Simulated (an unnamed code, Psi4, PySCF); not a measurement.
# What PBE and CCSD(T) cost for SnHCl3

SnHCl3 (SMILES [Cl][SnH]([Cl])[Cl]) has 5 atoms, and is taken here as neutral and with spin multiplicity 1. A run at the CCSD(T)/def2-TZVPP level (190 basis functions) needed 52 s in the unnamed code, on 4 threads of an Arm Neoverse V2.

Neighbour distances: Sn–Cl 2.30 Å, Sn–H 1.69 Å. Single points, computed with the unnamed code. Settings: core potential. Each one ran with 4 threads of an Arm Neoverse V2.

| Method | Basis | Energy (hartree) | Correlation energy (hartree) | HOMO–LUMO gap (eV) | Dipole (D) | Wall time | Notes |
| --- | --- | --- | --- | --- | --- | --- | --- |
| LDA | def2-TZVPP (190 functions) | −1590.87298 | – | 4.65 | – | 0.75 s |  |
| revPBE-D4 | def2-TZVPP (190 functions) | −1595.47890 | – | 4.83 | – | 1.4 s |  |
| B97M-V | def2-TZVPP (190 functions) | −1595.32588 | – | 5.55 | – | 4.9 s |  |
| r²SCAN-D4 | def2-TZVPP (190 functions) | −1595.67015 | – | 5.38 | 2.02 | 3.4 s | also forces |
| HSE06-D4 | def2-TZVPP (190 functions) | −1595.20982 | – | 6.38 | – | 2.6 s |  |
| PBE0-D4 | def2-TZVPP (190 functions) | −1595.23459 | – | 7.16 | – | 2.2 s |  |
| ωB97X-V | def2-TZVPP (190 functions) | −1595.45412 | – | 11.76 | – | 5.5 s |  |
| B2PLYP | def2-TZVPP (190 functions) | −1595.07727 | – | – | – | 3.5 s | 19 frozen orbitals |
| MP2 | def2-QZVPP (322 functions) | −1593.80563 | −1.15092 | – | – | 7.5 s | 19 frozen orbitals |
| RPA@PBE | def2-TZVPP (190 functions) | −1593.92136 | −1.36800 | – | – | 2.9 s | 19 frozen orbitals |
| CCSD(T) | def2-TZVPP (190 functions) | −1593.56820 | −0.95494 | – | – | 52 s | 19 frozen orbitals |

On like hardware and at like settings, B2PLYP/def2-TZVPP took about 2.6 times as long as revPBE-D4/def2-TZVPP, RPA@PBE/def2-TZVPP about 2.1 times and CCSD(T)/def2-TZVPP about 39 times. No ratio to revPBE-D4/def2-TZVPP is drawn for r²SCAN-D4/def2-TZVPP or MP2/def2-QZVPP, since the runs differ in settings.

Neighbour distances at the start: Sn–Cl 2.41 Å, Sn–H 1.74 Å. Geometry optimisations, computed with the unnamed code. Settings: def2-SVP (85 functions); core potential.

| Method | Energy (hartree) | Dipole (D) | Wall time | Hardware |
| --- | --- | --- | --- | --- |
| PBE | −1594.61248 | 2.04 | 4.4 s | 2 threads, Arm Neoverse V2 |
| r²SCAN-D4 | −1595.18490 | 2.24 | 22 s | 2 threads, Intel Xeon Platinum 8259CL (Cascade Lake) |
| HF | −1592.12549 | 2.43 | 12 s | 1 thread, Arm Neoverse V1 |
| B3LYP | −1595.29541 | 2.09 | 25 s | 1 thread, AMD EPYC 7R43 (Zen 3) |

No ratio to PBE is drawn for r²SCAN-D4 or B3LYP, since the runs differ in hardware.

Neighbour distances: Sn–Cl 2.30 Å, Sn–H 1.69 Å. Single points, computed with PySCF 2.14.0. Settings: def2-TZVPP (190 functions); density fitting; core potential. Each run used 2 threads of an Intel Xeon Platinum 8488C (Sapphire Rapids).

| Method | Energy (hartree) | Correlation energy (hartree) | HOMO–LUMO gap (eV) | Dipole (D) | Notes |
| --- | --- | --- | --- | --- | --- |
| PBE-D4 | −1595.11375 | – | 4.79 | 1.92 |  |
| r²SCAN-D4 | −1595.67035 | – | 5.37 | 2.02 |  |
| ωB97M-V | −1595.56220 | – | 11.47 | 2.04 |  |
| PBE-QIDH | −1594.78454 | – | – | – | 19 frozen orbitals |
| MP2 | −1593.49032 | −0.87722 | – | – | 19 frozen orbitals |
| CCSD(T) | −1593.56892 | −0.95582 | – | – | 19 frozen orbitals |

MP2 gives 92 % of the correlation energy of CCSD(T).

Neighbour distances: Sn–Cl 2.30 Å, Sn–H 1.69 Å. Single points, computed with Psi4 1.11. Settings: density fitting; core potential. Each run used 2 threads of an Intel Xeon at 2.5 GHz (Skylake/Cascade Lake).

| Method | Basis | Energy (hartree) | Correlation energy (hartree) | HOMO–LUMO gap (eV) | Dipole (D) | Notes |
| --- | --- | --- | --- | --- | --- | --- |
| PBE-D4 | def2-TZVPP (190 functions) | −1595.11376 | – | 4.79 | 1.91 |  |
| r²SCAN-D4 | def2-TZVPP (190 functions) | −1595.67013 | – | 5.37 | 2.02 |  |
| ωB97M-V | def2-TZVPP (190 functions) | −1595.56244 | – | 11.48 | 2.04 |  |
| MP2 | def2-QZVPP (322 functions) | −1593.80503 | −1.15053 | – | – | 19 frozen orbitals; density fitting for correlation |
| CCSD(T) | def2-TZVPP (190 functions) | −1593.56929 | −0.95619 | – | – | 19 frozen orbitals; density fitting for correlation |

No ratio to PBE-D4/def2-TZVPP is drawn for the higher levels, since the runs differ in settings.

The CCSD(T)/def2-TZVPP (unnamed code) run was launched with `dft run in.yaml --threads 4 --pin off --events-out ev --progress --plain --max-ram 10444MiB`.

Each time is the wall time of a single run on a host shared with other jobs, which makes it rough. The unnamed code was a development build of December 2026, and later builds may differ in speed. Unless noted, its times include a search for a lower state from other starts. The results hold for the settings shown, and need not be converged.
